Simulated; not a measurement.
# LaB6 at 6 levels of theory: results, times and hardware

LaB6 has 7 atoms, and is taken here with a charge of +1 and with spin multiplicity 1. A run at the CCSD(T)/def2-TZVPP level (242 basis functions) needed 8.6 min, on 4 threads of an Intel Xeon at 2.5 GHz, building on an earlier run. Every run below took under ten minutes.

Neighbour distances: La–B 2.51 to 3.22 Å, B–B 1.58 to 1.77 Å. Single points, run with an electronic-structure code. Settings: no search from other starts; core potential; started from an earlier run. Each run used 4 threads of an Intel Xeon at 2.5 GHz.

| Method | Basis | Energy (hartree) | Correlation energy (hartree) | HOMO–LUMO gap (eV) | Wall time | Notes |
| --- | --- | --- | --- | --- | --- | --- |
| PBE-D4 | def2-TZVP (226 functions) | −180.06590 | – | 0.18 | 6.5 s | also forces |
| r²SCAN-D4 | def2-TZVP (226 functions) | −180.18797 | – | 0.38 | 9.0 s |  |
| B3LYP-D4 | def2-TZVP (226 functions) | −180.28124 | – | 1.41 | 7.0 s |  |
| HSE06-D4 | def2-TZVP (226 functions) | −180.04792 | – | 0.96 | 8.0 s |  |
| PBE0-D4 | def2-TZVP (226 functions) | −180.05893 | – | 1.70 | 11 s |  |
| CCSD(T) | def2-TZVPP (242 functions) | −179.68088 | −0.88353 | – | 8.6 min | 6 frozen orbitals |

No ratio to PBE-D4/def2-TZVP is drawn for the higher levels, since the runs differ in settings.

The CCSD(T)/def2-TZVPP run was launched with `dft run in.yaml --threads 4 --pin off --events-out ev --progress --plain --max-ram 4787MiB`.

Each time is the wall time of a single run on a shared host, where other jobs can slow it. The times of the program are those of a development build of December 2026. Results belong to these settings; their convergence is not shown here.
